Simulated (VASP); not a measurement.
# Tc3Sn at 2 levels of theory: results, times and hardware

The system is a crystal of composition Tc3Sn. A run at the r²SCAN+rVV10 level (4 atoms, 10×10×3 k mesh) needed 5.1 min in VASP, with 1 MPI rank on an Intel Xeon Platinum 8481C (Sapphire Rapids). Every run below took under ten minutes.

Cell: 4 atoms, space group P-6m2, edges of 2.942, 2.942 and 8.633 Å, angles of 90°, 90° and 120°, 16.17 Å³ per atom. Single points with forces and stress, run with VASP 6.6.1. Settings: a 10×10×3 k mesh; no spin polarisation.

| Method | Basis | Gap (eV) | Pressure (GPa) | Largest force (eV/Å) | Wall time | Hardware |
| --- | --- | --- | --- | --- | --- | --- |
| PBE | PAW (Sn_d, Tc_pv), 520 eV | none | −2.2 | 0.112 | 79 s | 1 MPI rank, Intel Xeon Platinum 8488C (Sapphire Rapids) |
| r²SCAN+rVV10 | PAW (Sn_d, Tc_pv), 550 eV | none | −7.4 | 0.120 | 5.1 min | 1 MPI rank, Intel Xeon Platinum 8481C (Sapphire Rapids) |

No cost ratio is given, since the runs differ in hardware and settings. The time of r²SCAN+rVV10 includes a first step with PBE, which took 54 s.

Each step of the r²SCAN+rVV10 run was launched with `mpirun -np 1 vasp_std > vasp.out`.

Times are wall-clock times, each measured once on a shared host, where other jobs can slow it. The results hold for the settings shown, and need not be converged.
